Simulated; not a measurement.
# GeSiH3O2Cl at 2 levels of theory: results, times and hardware

GeSiH3O2Cl (SMILES O[SiH2][O][Ge][Cl]) has 8 atoms, and is taken here as neutral and with spin multiplicity 3, which need not be its ground state. A run at the PBE0/def2-TZVPD level (250 basis functions) needed 14 s, on 2 threads of an Intel Xeon 6975P-C (Granite Rapids). Every run below took under a minute.

Neighbour distances include: Ge–Cl 2.27 Å, Ge–O 1.77 Å, Si–O 1.65 to 1.69 Å, Si–H 1.48 to 1.49 Å. Single point, run with an electronic-structure code. Settings: def2-TZVPD (250 functions); unrestricted. PBE0 took 14 s on 2 threads of an Intel Xeon 6975P-C (Granite Rapids). Result: energy −2978.39719 hartree.

Another geometry was used too. Neighbour distances include: Ge–Cl 2.19 Å, Ge–O 1.74 Å, Si–O 1.62 to 1.65 Å, Si–H 1.46 Å. Single point, computed with an electronic-structure code. Settings: def2-SVP (111 functions); unrestricted; no search from other starts. r²SCAN-D4 took 3.3 s on 2 threads of an Intel Xeon 6975P-C (Granite Rapids). Result: energy −2978.23984 hartree.

The PBE0/def2-TZVPD run was launched with `dft run input.yaml --threads 2 --pin off --max-ram 4350MiB --events-out events.jsonl --progress --plain --runs-dir runs`.

Times are wall-clock times, each measured once on a host shared with other jobs, which makes it rough. The times of the program are those of a development build of December 2026. Unless noted, its times include a search for a lower state from other starts. The results hold for the settings shown, and need not be converged.
